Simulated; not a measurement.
What r²SCAN and CCSD(T) cost for C4H10Si

C4H10Si (SMILES CC1CC1[SiH3]) has 15 atoms, and is taken here as neutral and with spin multiplicity 1. A run at the CCSD(T)/def2-SVP level (124 basis functions) needed 6.3 s, on 2 threads of an Intel Xeon 6975P-C (Granite Rapids). Every run below took under ten seconds.

Neighbour distances: Si–C 1.86 Å, C–C 1.49 to 1.51 Å, Si–H 1.50 Å, C–H 1.09 to 1.10 Å. Single points, run with an electronic-structure code. Hardware for each run: 2 threads of an Intel Xeon 6975P-C (Granite Rapids).

Method   Basis                       Energy (hartree)  Correlation energy (hartree)  Wall time  Notes
MP2      def2-TZVPP (306 functions)  −447.07708        −0.81546                      5.4 s      9 frozen orbitals
CCSD(T)  def2-SVP (124 functions)    −446.75089        −0.75869                      6.3 s      9 frozen orbitals

No ratio is drawn from the two times, since the runs differ in settings.

Another geometry was used too. Neighbour distances: Si–C 1.88 Å, C–C 1.49 to 1.51 Å, Si–H 1.46 to 1.47 Å, C–H 1.08 to 1.09 Å. Single point, run with an electronic-structure code. Settings: def2-SVP (124 functions); no search from other starts. r²SCAN-D4 took 3.6 s on 2 threads of an Intel Xeon at 2.7 GHz. Result: energy −447.56699 hartree.

The CCSD(T)/def2-SVP run was launched with:
    dft run input.yaml --threads 2 --pin off --max-ram 5220MiB --events-out events.jsonl --progress --plain --runs-dir runs

Times are wall-clock times, each measured once on a shared host, where other jobs can slow it. The program was a development build of December 2026, and later builds may differ in speed. Unless noted, its times include a search for a lower state from other starts. The results hold for the settings shown, and need not be converged.
